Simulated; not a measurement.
# What PBE and CCSD(T) cost for Cu3H3

Cu3H3 has 6 atoms, and is taken here as neutral and with spin multiplicity 5, which need not be its ground state. A run at the CCSD(T)/def2-TZVP level (153 basis functions) finished in 43 s, on 4 threads of an Intel Xeon 6975P-C (Granite Rapids), building on an earlier run. Every run below took under a minute.

Neighbour distances: Cu–Cu 2.43 to 2.58 Å, Cu–H 1.63 to 1.89 Å. Single points, computed with an electronic-structure code. Settings: unrestricted; no search from other starts. Each run used 4 threads of an Intel Xeon 6975P-C (Granite Rapids).

| Method | Basis | Energy (hartree) | Correlation energy (hartree) | Wall time | Notes |
| --- | --- | --- | --- | --- | --- |
| PBE-D4 | def2-TZVP (153 functions) | −4922.50697 | – | 1.6 s | started from an earlier run |
| B97M-V | def2-TZVP (153 functions) | −4922.20437 | – | 6.0 s | started from an earlier run |
| r²SCAN-D4 | def2-TZVP (153 functions) | −4923.20012 | – | 4.0 s | started from an earlier run |
| HF | STO-3G (57 functions) | −4863.10501 | – | 2.0 s |  |
| HSE06-D4 | def2-TZVP (153 functions) | −4922.45601 | – | 3.5 s | started from an earlier run |
| PBE0-D4 | def2-TZVP (153 functions) | −4922.46539 | – | 3.5 s | started from an earlier run |
| r²SCANh-D4 | def2-TZVP (153 functions) | −4923.12045 | – | 4.7 s | started from an earlier run |
| PBE-QIDH | def2-TZVP (153 functions) | −4921.55501 | – | 7.0 s | 27 frozen orbitals; started from an earlier run |
| RPA@PBE | def2-TZVP (153 functions) | −4919.90948 | −1.79307 | 4.0 s | 27 frozen orbitals; started from an earlier run |
| CCSD(T) | def2-TZVP (153 functions) | −4919.55574 | −1.13059 | 43 s | 27 frozen orbitals; started from an earlier run |

No ratio to PBE-D4/def2-TZVP is drawn for the higher levels, because of different settings or a start from an earlier run. ⟨S²⟩ of the unrestricted determinant reaches 8.19, against 6.00 for a pure spin state. The T1 diagnostic reaches 0.076, so coupled cluster is less dependable here than usual.

The CCSD(T)/def2-TZVP run was launched with `dft run in.yaml --threads 4 --pin off --events-out ev --progress --plain --max-ram 3916MiB`.

Each time is the wall time of a single run on a host shared with other jobs, which makes it rough. The program was a development build of December 2026, and later builds may differ in speed. The results hold for the settings shown, and need not be converged.
